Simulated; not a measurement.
Timings for CH2AlF: r²SCAN, CCSD(T) and more

CH2AlF has 5 atoms, and is taken here with a charge of −1 and with spin multiplicity 2. A run at the CCSD(T)/def2-SVPD level (83 basis functions) took 14 s, on 1 thread of an Arm Neoverse V1. Every run below took under a minute.

Neighbour distances: Al–F 1.74 Å, Al–C 1.80 Å, Al–H 1.61 Å, C–H 1.09 Å. Single points, computed with an electronic-structure code. Settings: unrestricted. Each run used 1 thread of an Arm Neoverse V1.

Method   Basis                        Energy (hartree)  Correlation energy (hartree)  Wall time  Notes
PBE0     def2-TZVPD (138 functions)   −381.38174        –                             9.0 s      also forces
MP2      def2-TZVPPD (159 functions)  −380.92860        −0.48222                      8.4 s      7 frozen orbitals
CCSD(T)  def2-SVPD (83 functions)     −380.63385        −0.43522                      14 s       7 frozen orbitals

No ratio to PBE0/def2-TZVPD is drawn for MP2/def2-TZVPPD or CCSD(T)/def2-SVPD, since the runs differ in settings. The highest filled level lies above zero in at least one run, where the extra charge is then held only by the finite basis. ⟨S²⟩ of the unrestricted determinant reaches 0.94, against 0.75 for a pure spin state.

Another geometry was used too. Neighbour distances: Al–F 1.72 Å, Al–C 1.89 Å, Al–H 1.67 Å, C–H 1.13 Å. Single point, run with an electronic-structure code. Settings: def2-SVPD (83 functions); unrestricted; no search from other starts. r²SCAN-D4 took 4.8 s on 1 thread of an Arm Neoverse V1. Result: energy −381.29446 hartree.

The CCSD(T)/def2-SVPD run was launched with:
    dft run input.yaml --threads 1 --pin off --max-ram 2610MiB --events-out events.jsonl --progress --plain --runs-dir runs

Times are wall-clock times, each measured once on a shared host, where other jobs can slow it. The program was a development build of December 2026, and later builds may differ in speed. Unless noted, its times include a search for a lower state from other starts. The results hold for the settings shown, and need not be converged.
